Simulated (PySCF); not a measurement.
# Timings for C6H8FNO: B3LYP and PBE0

C6H8FNO (SMILES CN(C)C(=O)C#CCF) has 17 atoms, and is taken here as neutral and with spin multiplicity 1. A TDDFT calculation at the PBE0/def2-SVPD level (250 basis functions) finished in 52 s in PySCF, on 1 thread of an Arm Neoverse V2.

Neighbour distances include: C–F 1.38 Å, C–O 1.22 Å, C–N 1.35 to 1.44 Å, C–C 1.20 to 1.45 Å. TDDFT calculations with polarisability, computed with PySCF 2.14.0 (with in-house routines). Settings: density fitting. Hardware for each run: 1 thread of an Arm Neoverse V2.

| Method | Basis | Lowest singlet excitation (eV) | HOMO–LUMO gap (eV) | Wall time | Notes |
| --- | --- | --- | --- | --- | --- |
| B3LYP | 6-31G (97 functions) | 4.91 | 6.04 | 12 s | 3 singlets and 5 triplets |
| PBE0 | def2-SVPD (250 functions) | 4.95 | 6.44 | 52 s | 6 singlets and 2 triplets |

No cost ratio is given, since the runs differ in settings.

Each time is the wall time of a single run on a shared host, where other jobs can slow it. Results belong to these settings; their convergence is not shown here.
